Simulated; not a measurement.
# What r²SCAN and HSE06 cost for CdGeP2

The system is a periodic cell of composition CdGeP2. A run at the HSE06 level (64 atoms, 1×1×1 k mesh) needed 50 s, on one NVIDIA H100 GPU and 4 threads of an AMD EPYC 7R13 (Zen 3). Every run below took under a minute.

Cell: 64 atoms, edges of 11.428, 11.428 and 10.838 Å, angles of 90°, 22.12 Å³ per atom. Single points with forces, populations and analysis of states, computed with an electronic-structure code. Settings: a 1×1×1 k mesh; no spin polarisation. Each run used one NVIDIA H100 GPU and 4 threads of an AMD EPYC 7R13 (Zen 3).
- r²SCAN (plane waves to 500 eV with PAW): 8.3 s; gap 1.31 eV, largest force 0.397 eV/Å
- HSE06 (plane waves to 420 eV with PAW): 50 s; gap 1.80 eV, largest force 0.420 eV/Å

No ratio is drawn from the two times, since the runs differ in settings.

The HSE06 run was launched with `dft run in.yaml --threads 4 --pin off --max-ram 42750MiB --runs-dir r --events-out ev --progress --plain --backend cuda --devices 0, --max-vram 37GiB`.

Times are wall-clock times, each measured once on a host shared with other jobs, which makes it rough. Other jobs may have used the GPU too. The times of the program are those of a development build of December 2026. Gaps are read on the k mesh, which can miss the band edges. The results hold for the settings shown, and need not be converged.
